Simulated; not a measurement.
# How long does PBE0 take for GaNH3OCl?

GaNH3OCl (SMILES [NH2][Ga]([OH])[Cl]) has 7 atoms, and is taken here as neutral and with spin multiplicity 3, which need not be its ground state. A run at the PBE0/def2-TZVPD level (204 basis functions) needed 11 s, on 2 threads of an Intel Xeon Platinum 8488C (Sapphire Rapids).

Neighbour distances include: Ga–Cl 2.14 Å, Ga–O 1.78 Å, Ga–N 1.80 Å, O–H 0.97 Å. Single point, run with an electronic-structure code. Settings: def2-TZVPD (204 functions); unrestricted. PBE0 took 11 s on 2 threads of an Intel Xeon Platinum 8488C (Sapphire Rapids). Result: energy −2516.28717 hartree.

Another geometry was used too. Neighbour distances include: Ga–Cl 2.07 Å, Ga–O 1.74 Å, Ga–N 1.84 Å, O–H 0.95 Å. Single point, computed with an electronic-structure code. Settings: def2-SVP (93 functions); unrestricted; no search from other starts. r²SCAN-D4 took 2.2 s on 2 threads of an Intel Xeon Platinum 8488C (Sapphire Rapids). Result: energy −2516.15473 hartree.

The PBE0/def2-TZVPD run was launched with `dft run input.yaml --threads 2 --pin off --max-ram 4350MiB --events-out events.jsonl --progress --plain --runs-dir runs`.

Each time is the wall time of a single run on a host shared with other jobs, which makes it rough. The times of the program are those of a development build of December 2026. Unless noted, its times include a search for a lower state from other starts. Results belong to these settings; their convergence is not shown here.
